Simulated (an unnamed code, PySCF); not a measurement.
What r²SCAN and CCSD(T) cost for C4H4F2Ge

C4H4F2Ge (SMILES FC1=[CH][GeH2][CH]=C1F) has 11 atoms, and is taken here as neutral and with spin multiplicity 1. A run at the CCSD(T)/def2-SVP level (136 basis functions) needed 26 s in the unnamed code, on 4 threads of an Arm Neoverse V2.

Neighbour distances include: Ge–C 1.96 Å, C–F 1.33 Å, C–C 1.34 to 1.49 Å, Ge–H 1.54 Å. Single points, computed with the unnamed code. Hardware for each run: 4 threads of an Arm Neoverse V2.

Method   Basis                       Energy (hartree)  Correlation energy (hartree)  Wall time  Notes
MP2      def2-TZVPP (290 functions)  −2429.49824       −1.36739                      6.6 s      15 frozen orbitals
CCSD(T)  def2-SVP (136 functions)    −2428.61607       −1.17331                      26 s       15 frozen orbitals

No ratio is drawn from the two times, since the runs differ in settings.

Another geometry was used too. Neighbour distances include: Ge–C 1.95 Å, C–F 1.34 Å, C–C 1.33 to 1.47 Å, Ge–H 1.50 Å. TDDFT calculation with polarisability and fields on a grid, run with PySCF 2.14.0 (with in-house routines). Settings: def2-SVPD (196 functions); density fitting; PBE0 (6 singlets and 2 triplets). Result: lowest singlet excitation 4.65 eV, HOMO–LUMO gap 5.47 eV.

Neighbour distances include: Ge–C 1.95 Å, C–F 1.34 Å, C–C 1.33 to 1.47 Å, Ge–H 1.50 Å. Single point, computed with the unnamed code. Settings: def2-SVP (136 functions); no search from other starts. r²SCAN-D4 took 1.6 s on 4 threads of an Arm Neoverse V2. Result: energy −2430.75584 hartree.

The CCSD(T)/def2-SVP run was launched with:
    dft run input.yaml --threads 4 --pin off --max-ram 7830MiB --events-out events.jsonl --progress --plain --runs-dir runs

Times are wall-clock times, each measured once on a host shared with other jobs, which makes it rough. The times of the unnamed code are those of a development build of December 2026. Unless noted, its times include a search for a lower state from other starts. The results hold for the settings shown, and need not be converged.
